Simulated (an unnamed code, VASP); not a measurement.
# How long does HSE06 take for SrHfN2?

The system is a crystal of composition SrHfN2. A run at the HSE06 level (8 atoms, 4×4×2 k mesh) took 80 s in the unnamed code, on one NVIDIA H100 GPU and 2 threads of an AMD EPYC 7R13 (Zen 3).

Cell: 8 atoms, space group P4/nmm, edges of 3.388, 3.388 and 10.295 Å, angles of 90°, 14.77 Å³ per atom. Single points with forces, stress, bands on a path and fields on a grid, run with the unnamed code. Settings: no spin polarisation.

| Method | Basis | k mesh | Gap (eV) | Pressure (GPa) | Largest force (eV/Å) | Wall time | Hardware |
| --- | --- | --- | --- | --- | --- | --- | --- |
| PBE | PAW, 420 eV | 8×8×4 | none | 2.2 | 0.322 | 12 s | 2 threads, AMD EPYC 7R13 (Zen 3) |
| r²SCAN | PAW, 500 eV | 8×8×4 | none | 0.0 | 0.004 | 18 s | 2 threads, AMD EPYC 7R13 (Zen 3) |
| HSE06 | PAW, 420 eV | 4×4×2 | 0.11 | −0.4 | 0.190 | 80 s | 1 × NVIDIA H100 + 2 threads, AMD EPYC 7R13 (Zen 3) |

No ratio to PBE is drawn for r²SCAN or HSE06, since the runs differ in hardware or settings.

Starting cell: 8 atoms, space group P4/nmm, edges of 3.356, 3.356 and 10.261 Å, angles of 90°, 14.45 Å³ per atom. Relaxation of cell and atoms, computed with VASP 6.6.1. Settings: plane waves to 660 eV with PAW (Hf_pv, N, Sr_sv); an 8×8×2 k mesh; no spin polarisation; r²SCAN+rVV10. Result: relaxed volume 14.55 Å³/atom, no gap.

r²SCAN+rVV10 includes a first relaxation with PBE.

Each step of the r²SCAN+rVV10 run was launched with `mpirun -np 1 vasp_std > vasp.out`.

Times are wall-clock times, each measured once on a shared host, where other jobs can slow it. Other jobs may have used the GPU too. The unnamed code was a development build of December 2026, and later builds may differ in speed. Gaps are read on the k mesh, which can miss the band edges. The results hold for the settings shown, and need not be converged.
